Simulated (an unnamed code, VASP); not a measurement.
What r²SCAN cost for Ru12Ga4As4

The system is an interface cell of composition Ru12Ga4As4. A relaxation of the atoms and part of the cell at the r²SCAN level (20 atoms, 9×6×2 k mesh) finished in 42 min in the unnamed code, on 8 threads of an Arm Neoverse V1.

Cell: 20 atoms, edges of 4.001, 5.658 and 15.481 Å, angles of 90°. Single point with forces, stress and fields on a grid, computed with VASP 6.6.1. Settings: plane waves to 400 eV with PAW (As, Ga_d, Ru_pv); a 9×6×2 k mesh; no spin polarisation; PBEsol. Result: no gap, largest force 0.035 eV/Å.

Another structure of this composition, at the start: 20 atoms, edges of 4.007, 5.666 and 16.549 Å, angles of 90°. Relaxation of the atoms and part of the cell, computed with the unnamed code. Further output: populations and fields on a grid. Settings: plane waves to 500 eV with PAW; a 9×6×2 k mesh; no spin polarisation. r²SCAN took 42 min on 8 threads of an Arm Neoverse V1. Result: no gap.

The r²SCAN run was launched with:
    dft run input.yaml --threads 8 --pin off --max-ram 20480MiB --backend cpu --events-out ev --progress --plain --runs-dir out

Times are wall-clock times, each measured once on a host shared with other jobs, which makes it rough. The times of the unnamed code are those of a development build of December 2026. Results belong to these settings; their convergence is not shown here.
